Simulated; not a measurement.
# The cost of calculations on HgBr2

The system is a periodic cell of composition HgBr2. A run at the HSE06 level (6 atoms, 4×4×2 k mesh) needed 24 min, on 1 thread of an Intel Xeon 6975P-C (Granite Rapids).

Cell: 6 atoms, edges of 4.259, 4.258 and 13.133 Å, angles of 90°, 89.9° and 90°, 39.70 Å³ per atom. Single points, computed with an electronic-structure code. Settings: plane waves to 420 eV with PAW; no spin polarisation. Each run used 1 thread of an Intel Xeon 6975P-C (Granite Rapids).
- PBE (6×6×4 mesh; started from an earlier run; also analysis of states): 15 s; gap 1.67 eV
- PBEsol (6×6×4 mesh; also forces, stress, bands on a path, DOS, Bader charges and populations): 93 s; gap 1.61 eV, pressure −1.6 GPa, largest force 0.291 eV/Å
- HSE06 (4×4×2 mesh; also forces, stress, bands on a path, DOS, populations and fields on a grid): 24 min; gap 2.75 eV, pressure −1.0 GPa, largest force 0.240 eV/Å

No ratio to PBE is drawn for HSE06, since the runs differ in settings.

The HSE06 run was launched with `dft run input.yaml --threads 1 --pin off --max-ram 2560MiB --backend cpu --events-out ev --progress --plain --runs-dir out`.

Times are wall-clock times, each measured once on a shared host, where other jobs can slow it. The times of the program are those of a development build of December 2026. Gaps are read on the k mesh, which can miss the band edges. The results hold for the settings shown, and need not be converged.
